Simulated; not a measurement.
# Timings for Sr2Zn3Bi: PBE and r²SCAN

The system is a crystal of composition Sr2Zn3Bi. A run at the r²SCAN level (6 atoms, 8×8×4 k mesh) needed 57 s, on 1 thread of an Intel Xeon 6975P-C (Granite Rapids). Every run below took under five minutes.

Cell: 6 atoms, space group Pmm2, edges of 4.599, 4.508 and 8.171 Å, angles of 90°, 28.23 Å³ per atom. Single points with forces and stress, run with an electronic-structure code. Settings: an 8×8×4 k mesh; no spin polarisation. Each run used 1 thread of an Intel Xeon 6975P-C (Granite Rapids).

| Method | Basis | Gap (eV) | Pressure (GPa) | Largest force (eV/Å) | Wall time | Notes |
| --- | --- | --- | --- | --- | --- | --- |
| PBE | PAW, 420 eV | none | 0.0 | 0.004 | 2.6 min | also bands on a path, DOS, Bader charges and populations |
| r²SCAN | PAW, 500 eV | none | −1.1 | 0.034 | 57 s |  |

No cost ratio is given, since the runs differ in settings.

The r²SCAN run was launched with `dft run input.yaml --threads 1 --pin off --max-ram 2560MiB --backend cpu --events-out ev --progress --plain --runs-dir out`.

Each time is the wall time of a single run on a shared host, where other jobs can slow it. The program was a development build of December 2026, and later builds may differ in speed. The results hold for the settings shown, and need not be converged.
